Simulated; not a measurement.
# AlC64: results and run times by method

The system is a supercell of composition AlC64. A run at the HSE06 level (65 atoms, 1×1×1 shifted k mesh) needed 47 s, on one NVIDIA H100 GPU and 4 threads of an AMD EPYC 7R13 (Zen 3). Every run below took under five minutes.

Cell: 65 atoms, edges of 7.108 Å, angles of 90°, 5.52 Å³ per atom. Single point with forces, populations and analysis of states, computed with an electronic-structure code. Settings: plane waves to 420 eV with PAW; a 1×1×1 shifted k mesh; spin-polarised; symmetry off. HSE06 took 47 s on one NVIDIA H100 GPU and 4 threads of an AMD EPYC 7R13 (Zen 3). Result: largest force 0.251 eV/Å.

At one k point in this cell, the results of HSE06 may be off.

Starting cell: 65 atoms, edges of 7.108 Å, angles of 90°, 5.52 Å³ per atom. Its atoms' positions may differ from those above. Relaxation of the atoms, run with an electronic-structure code. Further output: populations and fields on a grid. Settings: plane waves to 420 eV with PAW; a 1×1×1 shifted k mesh; spin-polarised; symmetry off. PBEsol took 96 s on one NVIDIA H100 GPU and 4 threads of an AMD EPYC 7R13 (Zen 3). Result: gap 0.37 eV, net moment 1.00 μB.

The HSE06 run was launched with `dft run in.yaml --threads 4 --pin off --max-ram 42750MiB --runs-dir r --events-out ev --progress --plain --backend cuda --devices 0, --max-vram 37GiB`.

Times are wall-clock times, each measured once on a shared host, where other jobs can slow it. Other jobs may have used the GPU too. The program was a development build of December 2026, and later builds may differ in speed. With spin, its times can include a search for a lower state. Gaps lie between the cell's highest filled and lowest empty level on the k mesh. The 1×1×1 mesh is coarse, and a denser one would cost more. Results belong to these settings; their convergence is not shown here.
